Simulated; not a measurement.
# ZnS at 2 levels of theory: results, times and hardware

The system is a crystal of composition ZnS. A run at the r²SCAN level (8 atoms, 4×4×8 k mesh) took 15 s, on 4 threads of an Intel Xeon Platinum 8259CL (Cascade Lake), building on an earlier run. Every run below took under a minute.

Cell: 8 atoms, space group P4_2/mnm, edges of 6.630, 6.630 and 3.862 Å, angles of 90°, 21.22 Å³ per atom. Single points, run with an electronic-structure code. Settings: no spin polarisation. Hardware for each run: 4 threads of an Intel Xeon Platinum 8259CL (Cascade Lake).

| Method | Basis | k mesh | Gap (eV) | Pressure (GPa) | Largest force (eV/Å) | Wall time | Notes |
| --- | --- | --- | --- | --- | --- | --- | --- |
| PBE | PAW, 420 eV | 4×4×4 | 2.17 | 0.0 | 0.008 | 2.5 s | also forces and stress |
| r²SCAN | PAW, 500 eV | 4×4×8 | 2.72 | – | – | 15 s | started from an earlier run; also bands on a path |

No ratio is drawn from the two times, since the runs differ in settings.

The r²SCAN run was launched with `dft run input.yaml --threads 4 --pin off --max-ram 8192MiB --backend cpu --events-out ev --progress --plain --runs-dir out`.

Times are wall-clock times, each measured once on a shared host, where other jobs can slow it. The program was a development build of December 2026, and later builds may differ in speed. Gaps are read on the k mesh, which can miss the band edges. Results belong to these settings; their convergence is not shown here.
